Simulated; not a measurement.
# C2H9NSi: results and run times by method

C2H9NSi has 13 atoms, and is taken here as neutral and with spin multiplicity 1. A run at the CCSD(T)/def2-TZVPP level (261 basis functions) needed 2.1 min, on 4 threads of an Arm Neoverse V2. Every run below took under five minutes.

Neighbour distances include: Si–N 1.89 Å, Si–C 1.78 Å, C–N 1.46 Å, Si–H 1.49 Å. The geometry comes from a search for a transition state. Single points, computed with an electronic-structure code. Each one ran with 4 threads of an Arm Neoverse V2.

| Method | Basis | Energy (hartree) | Correlation energy (hartree) | HOMO–LUMO gap (eV) | Wall time | Notes |
| --- | --- | --- | --- | --- | --- | --- |
| LDA | def2-TZVPP (261 functions) | −423.47127 | – | – | 1.0 s |  |
| PBE-D4 | def2-TZVPP (261 functions) | −425.53690 | – | – | 1.6 s |  |
| B97M-V | def2-TZVPP (261 functions) | −425.77890 | – | – | 7.5 s |  |
| r²SCAN-D4 | def2-TZVPP (261 functions) | −425.75528 | – | – | 3.1 s |  |
| HF | STO-3G (33 functions) | −419.24580 | – | – | 0.10 s |  |
| B3LYP-D4 | def2-TZVPP (261 functions) | −425.90764 | – | – | 1.9 s |  |
| PBE0-D4 | def2-TZVPP (261 functions) | −425.58109 | – | 5.67 | 2.1 s |  |
| ωB97M-V | def2-TZVPP (261 functions) | −425.75730 | – | – | 7.5 s |  |
| PBE-QIDH | def2-TZVPP (261 functions) | −425.46891 | – | – | 4.8 s | 8 frozen orbitals |
| MP2 | def2-QZVPP (511 functions) | −425.11296 | −0.77088 | – | 23 s | 8 frozen orbitals |
| RPA@PBE | def2-TZVPP (261 functions) | −425.51225 | −1.23455 | – | 5.5 s | 8 frozen orbitals |
| CCSD(T) | def2-TZVPP (261 functions) | −425.12701 | −0.80085 | – | 2.1 min | 8 frozen orbitals |

At the same numerical settings on the same kind of machine, PBE-QIDH/def2-TZVPP took about 3.1 times as long as PBE-D4/def2-TZVPP, RPA@PBE/def2-TZVPP about 3.6 times and CCSD(T)/def2-TZVPP about 79 times. No ratio to PBE-D4/def2-TZVPP is drawn for MP2/def2-QZVPP, since the runs differ in settings.

The CCSD(T)/def2-TZVPP run was launched with `dft run in.yaml --threads 4 --pin off --events-out ev --progress --plain --max-ram 9574MiB`.

Times are wall-clock times, each measured once on a shared host, where other jobs can slow it. The times of the program are those of a development build of December 2026. Unless noted, its times include a search for a lower state from other starts. Results belong to these settings; their convergence is not shown here.
